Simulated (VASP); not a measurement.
What PBE and HSE06 cost for Sn2Te2S

The system is a crystal of composition Sn2Te2S. A run at the HSE06 level (5 atoms, 4×4×4 k mesh) needed 35 min in VASP, with 4 MPI ranks on an Intel Xeon Platinum 8488C (Sapphire Rapids).

Cell: 5 atoms, space group R-3m, edges of 4.138, 4.138 and 9.883 Å, angles of 90°, 102.1° and 60°, 28.44 Å³ per atom. Single points with forces and stress, run with VASP 6.6.1. Settings: no spin polarisation.

Method  Basis                      k mesh    Gap (eV)  Pressure (GPa)  Largest force (eV/Å)  Wall time  Hardware                                                  Notes
PBE     PAW (S, Sn_d, Te), 500 eV  10×10×10  none      0.4             0.381                 5.5 min    1 MPI rank, Intel Xeon Platinum 8488C (Sapphire Rapids)   also fields on a grid
HSE06   PAW (S, Sn_d, Te), 400 eV  4×4×4     none      −2.0            0.764                 35 min     4 MPI ranks, Intel Xeon Platinum 8488C (Sapphire Rapids)

No ratio is drawn from the two times, since the runs differ in hardware and settings. The time of HSE06 includes a first step with PBE, which took 15 s.

Each step of the HSE06 run was launched with:
    mpirun -np 4 vasp_std > vasp.out

Times are wall-clock times, each measured once on a shared host, where other jobs can slow it. The 4×4×4 mesh is coarse, and a denser one would cost more. The results hold for the settings shown, and need not be converged.
